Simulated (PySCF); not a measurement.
C2H4OS: results and run times by method

C2H4OS has 8 atoms, and is taken here with a charge of +1 and with spin multiplicity 2. A run at the HSE06/ma-def2-TZVP level (170 basis functions) needed 18 s in PySCF, on 1 thread of an Arm Neoverse V1. Every run below took under a minute.

Neighbour distances include: C–S 1.82 Å, C–O 1.20 Å, C–C 1.51 Å, S–H 1.35 Å. Single points, run with PySCF 2.14.0 (with in-house routines). Settings: ma-def2-TZVP (170 functions); unrestricted; density fitting. Each run used 1 thread of an Arm Neoverse V1.

Method        Energy (hartree)  Wall time
HSE06         −551.46045        18 s
M06           −551.62639        27 s
ωB97X-D3(BJ)  −551.79291        12 s

No ratio to HSE06 is drawn for M06 or ωB97X-D3(BJ), because of different settings or possibly different loads on the hosts.

Each time is the wall time of a single run on a host shared with other jobs, which makes it rough. The results hold for the settings shown, and need not be converged.
